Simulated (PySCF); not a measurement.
# How long does PBE0 take for EuNH3O?

EuNH3O has 6 atoms, and is taken here with a charge of +1 and with spin multiplicity 1. A run at the PBE0 level (76 basis functions) needed 2.7 s in PySCF, on 2 threads of an Arm Neoverse V1, building on an earlier run.

Neighbour distances: Eu–O 2.40 Å, Eu–N 1.90 Å, O–H 0.98 Å, N–H 1.03 Å. Single points with forces, run with PySCF 2.14.0. Settings: Eu lcecp-1-SVP with ECP52, N def2-SVP, H def2-SVP, O def2-SVP (76 functions); density fitting; 6 f electrons in the core, outside the multiplicity; started from an earlier run. Hardware for each run: 2 threads of an Arm Neoverse V1.

| Method | Energy (hartree) | HOMO–LUMO gap (eV) | Wall time |
| --- | --- | --- | --- |
| r²SCAN | −166.73659 | 3.28 | 4.2 s |
| HF | −165.63729 | 8.89 | 1.4 s |
| PBE0 | −166.63860 | 4.44 | 2.7 s |
| ωB97X | −166.74825 | 8.57 | 3.5 s |

No ratio to r²SCAN is drawn for PBE0 or ωB97X, because of a start from an earlier run.

The PBE0 run was launched with `OMP_NUM_THREADS=2 python run.py`.

Times are wall-clock times, each measured once on a shared host, where other jobs can slow it. Results belong to these settings; their convergence is not shown here.
